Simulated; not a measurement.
# How long does r²SCAN take for CH5BCl2FN?

CH5BCl2FN has 11 atoms, and is taken here as neutral and with spin multiplicity 1. A geometry optimisation at the r²SCAN-D4/def2-SVP level (117 basis functions) needed 45 s, on 4 threads of an Arm Neoverse V1.

Neighbour distances at the start include: B–Cl 1.76 Å, C–N 1.45 Å, B–N 1.48 Å, F–H 0.93 Å. No bond of normal length joins CH4BCl2N and HF, which come within 2.25 Å. Geometry optimisation, run with an electronic-structure code. Settings: def2-SVP (117 functions). r²SCAN-D4 took 45 s on 4 threads of an Arm Neoverse V1. Result: energy −1140.46854 hartree, dipole 3.81 D.

Neighbour distances at the start include: B–Cl 1.75 Å, C–N 1.44 Å, B–N 1.48 Å, F–H 0.94 Å. No bond of normal length joins CH4BCl2N and HF, which come within 2.25 Å. Geometry optimisation, run with an electronic-structure code. Settings: 6-31G* (108 functions). LDA took 43 s on 2 threads of an Arm Neoverse V2. Result: energy −1136.31183 hartree, dipole 3.84 D.

The r²SCAN-D4/def2-SVP run was launched with `dft run input.yaml --threads 4 --pin off --max-ram 5120MiB --backend cpu --events-out ev --progress --plain --runs-dir out`.

Each time is the wall time of a single run on a shared host, where other jobs can slow it. The program was a development build of December 2026, and later builds may differ in speed. Unless noted, its times include a search for a lower state from other starts. The results hold for the settings shown, and need not be converged.
